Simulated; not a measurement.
What r²SCAN and CCSD(T) cost for C4H7ClO2Si

C4H7ClO2Si (SMILES C[SiH]1OC=C(Cl)CO1) has 15 atoms, and is taken here as neutral and with spin multiplicity 1. A run at the CCSD(T)/def2-SVP level (155 basis functions) finished in 49 s, on 4 threads of an Arm Neoverse V1.

Neighbour distances include: C–Cl 1.75 Å, Si–O 1.68 to 1.71 Å, Si–C 1.86 Å, C–O 1.37 to 1.42 Å. Single points, computed with an electronic-structure code. Each run used 4 threads of an Arm Neoverse V1.

Method   Basis                       Energy (hartree)  Correlation energy (hartree)  Wall time  Notes
MP2      def2-TZVPP (368 functions)  −1055.34781       −1.42557                      15 s       16 frozen orbitals
CCSD(T)  def2-SVP (155 functions)    −1054.52342       −1.22855                      49 s       16 frozen orbitals

No ratio is drawn from the two times, since the runs differ in settings.

Another geometry was used too. Neighbour distances include: C–Cl 1.73 Å, Si–O 1.63 to 1.65 Å, Si–C 1.88 Å, C–O 1.34 to 1.40 Å. Single point, computed with an electronic-structure code. Settings: def2-SVP (155 functions); no search from other starts. r²SCAN-D4 took 2.4 s on 4 threads of an Arm Neoverse V1. Result: energy −1056.15110 hartree.

The CCSD(T)/def2-SVP run was launched with:
    dft run input.yaml --threads 4 --pin off --max-ram 7830MiB --events-out events.jsonl --progress --plain --runs-dir runs

Times are wall-clock times, each measured once on a shared host, where other jobs can slow it. The times of the program are those of a development build of December 2026. Unless noted, its times include a search for a lower state from other starts. Results belong to these settings; their convergence is not shown here.
